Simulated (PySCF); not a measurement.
# How long does B3LYP take for C3H11BNO2?

C3H11BNO2 (SMILES COB(C[NH3+])OC) has 18 atoms, and is taken here with a charge of +1 and with spin multiplicity 1. An NMR calculation at the B3LYP/pcSseg-1 level (174 basis functions) finished in 40 s in PySCF, on 1 thread of an Arm Neoverse V1. Every run below took under a minute.

Neighbour distances include: C–O 1.41 to 1.43 Å, B–O 1.32 to 1.36 Å, C–N 1.50 Å, B–C 1.64 Å. NMR calculations, computed with PySCF 2.14.0 (with in-house routines). Settings: density fitting. Each one ran with 1 thread of an Arm Neoverse V1.
- B3LYP (pcSseg-1, 174 functions; also field gradients): 40 s; mean C shielding 132.8 ppm, mean H shielding 27.31 ppm, HOMO–LUMO gap 7.65 eV
- LC-ωPBE (ANO-RCC-VDZP, 153 functions; continuum solvent, chloroform): 57 s; mean C shielding 149.8 ppm, mean H shielding 27.45 ppm, HOMO–LUMO gap 13.12 eV
- PBE0 (pcSseg-1, 174 functions; also field gradients and fields on a grid): 31 s; mean C shielding 138.6 ppm, mean H shielding 27.22 ppm, HOMO–LUMO gap 8.30 eV

No ratio to B3LYP/pcSseg-1 is drawn for LC-ωPBE/ANO-RCC-VDZP or PBE0/pcSseg-1, since the runs differ in settings.

Times are wall-clock times, each measured once on a shared host, where other jobs can slow it. The results hold for the settings shown, and need not be converged.
